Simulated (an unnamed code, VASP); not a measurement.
# What r²SCAN cost for Ga8Al12O12

The system is an interface cell of composition Ga8Al12O12. A relaxation of the atoms at the r²SCAN+rVV10 level (32 atoms, 9×9×1 k mesh) needed 5.6 min in the unnamed code, on one NVIDIA H100 GPU and 2 threads of an AMD EPYC 7R13 (Zen 3).

Starting cell: 32 atoms, edges of 4.975, 4.975 and 28.932 Å, angles of 90°, 90° and 120°. Relaxation of the atoms, run with the unnamed code. Settings: plane waves to 500 eV with PAW (an earlier set); a 9×9×1 k mesh; no spin polarisation. r²SCAN+rVV10 took 5.6 min on one NVIDIA H100 GPU and 2 threads of an AMD EPYC 7R13 (Zen 3). Result: no gap.

Another structure of this composition: 32 atoms, edges of 4.998, 4.998 and 29.019 Å, angles of 90°, 90° and 120°. Single point with forces and stress, computed with VASP 6.6.1. Settings: plane waves to 520 eV with PAW (Al, Ga_d, O); a 6×6×1 k mesh; no spin polarisation; PBEsol. Result: no gap, largest force 0.069 eV/Å.

Times are wall-clock times, each measured once on a shared host, where other jobs can slow it. Other jobs may have used the GPU too. The times of the unnamed code are those of a development build of December 2026. The results hold for the settings shown, and need not be converged.
